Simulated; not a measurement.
# LiGeNH2O: results and run times by method

LiGeNH2O (SMILES [Li][O][Ge-]=[NH2+]) has 6 atoms, and is taken here as neutral and with spin multiplicity 1. A run at the CCSD(T)/def2-TZVPP level (157 basis functions) needed 69 s, on 2 threads of an Intel Xeon at 2.5 GHz (Skylake/Cascade Lake). Every run below took under five minutes.

Neighbour distances: Ge–O 1.72 Å, Ge–N 1.86 Å, Li–O 1.58 Å, N–H 1.01 Å. Single points, computed with an electronic-structure code. Each one ran with 2 threads of an Intel Xeon at 2.5 GHz (Skylake/Cascade Lake).

| Method | Basis | Energy (hartree) | HOMO–LUMO gap (eV) | Wall time | Notes |
| --- | --- | --- | --- | --- | --- |
| r²SCAN-D4 | def2-SVP (79 functions) | −2215.33259 | 3.33 | 3.0 s | no search from other starts |
| HF | STO-3G (35 functions) | −2187.89362 | – | 1.1 s |  |

No cost ratio is given, since the runs differ in settings.

Another geometry was used too. Neighbour distances: Ge–O 1.74 Å, Ge–N 1.84 Å, Li–O 1.61 Å, N–H 1.01 to 1.02 Å. Single point, run with an electronic-structure code. Settings: def2-TZVPP (157 functions). CCSD(T) (11 frozen orbitals) took 69 s on 2 threads of an Intel Xeon at 2.5 GHz (Skylake/Cascade Lake). Result: energy −2214.19659 hartree, correlation energy −0.76941 hartree.

The CCSD(T)/def2-TZVPP run was launched with `dft run input.yaml --threads 2 --pin off --max-ram 4350MiB --events-out events.jsonl --progress --plain --runs-dir runs`.

Times are wall-clock times, each measured once on a shared host, where other jobs can slow it. The times of the program are those of a development build of December 2026. Unless noted, its times include a search for a lower state from other starts. Results belong to these settings; their convergence is not shown here.
